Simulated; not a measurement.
How long does CCSD(T) take for B2SiH5?

B2SiH5 has 8 atoms, and is taken here with a charge of −1 and with spin multiplicity 1. A run at the CCSD(T)/def2-TZVPPD level (207 basis functions) finished in 30 s, on 2 threads of an Intel Xeon 6975P-C (Granite Rapids). Every run below took under a minute.

Neighbour distances: B–Si 1.90 Å, B–B 1.57 Å, Si–H 1.51 Å, B–H 1.21 to 1.40 Å. Single points, computed with an electronic-structure code. Settings: def2-TZVPPD (207 functions). Each run used 2 threads of an Intel Xeon 6975P-C (Granite Rapids).

Method     Energy (hartree)  Correlation energy (hartree)  HOMO–LUMO gap (eV)  Wall time  Notes
PBE-D4     −341.94554        –                             –                   2.5 s
r²SCAN-D4  −342.11777        –                             –                   3.4 s
B3LYP-D4   −342.22814        –                             –                   2.5 s
PBE0-D4    −341.98470        –                             4.01                2.3 s
ωB97M-V    −342.11199        –                             –                   7.5 s
CCSD(T)    −341.58489        −0.43261                      –                   30 s       7 frozen orbitals

At the same numerical settings on the same kind of machine, r²SCAN-D4 took about 1.4 times as long as PBE-D4, ωB97M-V about 3.1 times and CCSD(T) about 12 times.

The CCSD(T) run was launched with:
    dft run in.yaml --threads 2 --pin off --events-out ev --progress --plain --max-ram 4352MiB

Times are wall-clock times, each measured once on a host shared with other jobs, which makes it rough. The times of the program are those of a development build of December 2026. Unless noted, its times include a search for a lower state from other starts. Results belong to these settings; their convergence is not shown here.
